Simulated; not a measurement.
# CdH2S2: results and run times by method

CdH2S2 (SMILES [SH][Cd][SH]) has 5 atoms, and is taken here as neutral and with spin multiplicity 1. A run at the CCSD(T)/def2-QZVPP level (288 basis functions) took 4.4 s, on one NVIDIA H100 GPU and 2 threads of an AMD EPYC 7R13 (Zen 3). Every run below took under ten seconds.

Neighbour distances: Cd–S 2.34 Å, S–H 1.34 Å. Single points, computed with an electronic-structure code. Settings: core potential.

| Method | Basis | Energy (hartree) | Correlation energy (hartree) | HOMO–LUMO gap (eV) | Dipole (D) | Wall time | Hardware | Notes |
| --- | --- | --- | --- | --- | --- | --- | --- | --- |
| PBE-D4 | def2-TZVPP (168 functions) | −965.10607 | – | 3.97 | 0.96 | 2.3 s | 2 threads, AMD EPYC 7R13 (Zen 3) | also forces |
| r²SCAN-D4 | def2-TZVPP (168 functions) | −965.44682 | – | 4.47 | 1.01 | 3.7 s | 2 threads, AMD EPYC 7R13 (Zen 3) | also forces |
| B3LYP-D4 | def2-TZVPP (168 functions) | −965.54222 | – | 5.43 | 0.95 | 2.9 s | 2 threads, AMD EPYC 7R13 (Zen 3) | also forces |
| PBE0-D4 | def2-TZVPP (168 functions) | −965.16116 | – | 5.97 | – | 2.4 s | 2 threads, AMD EPYC 7R13 (Zen 3) |  |
| ωB97M-V | def2-TZVPP (168 functions) | −965.33157 | – | 9.86 | 0.96 | 7.5 s | 2 threads, AMD EPYC 7R13 (Zen 3) | also forces |
| B2PLYP | def2-TZVPP (168 functions) | −965.10442 | – | – | – | 3.6 s | 2 threads, AMD EPYC 7R13 (Zen 3) | 10 frozen orbitals |
| CCSD(T) | def2-TZVPP (168 functions) | −964.29124 | −1.10812 | – | – | 2.6 s | 1 × NVIDIA H100 + 2 threads, AMD EPYC 7R13 (Zen 3) | 10 frozen orbitals |
| CCSD(T) | def2-QZVPP (288 functions) | −964.43602 | −1.22678 | – | – | 4.4 s | 1 × NVIDIA H100 + 2 threads, AMD EPYC 7R13 (Zen 3) | 10 frozen orbitals |

On like hardware and at like settings, ωB97M-V/def2-TZVPP took about 2.0 times as long as r²SCAN-D4/def2-TZVPP. No ratio to r²SCAN-D4/def2-TZVPP is drawn for some of the others, since the runs differ in hardware or settings.

The CCSD(T)/def2-QZVPP run was launched with `dft run in.yaml --threads 2 --pin off --events-out ev --progress --plain --max-ram 20480MiB --backend cuda --devices 0, --max-vram 18GiB`.

Times are wall-clock times, each measured once on a host shared with other jobs, which makes it rough. Other jobs may have used the GPU too. The times of the program are those of a development build of December 2026. Unless noted, its times include a search for a lower state from other starts. Results belong to these settings; their convergence is not shown here.
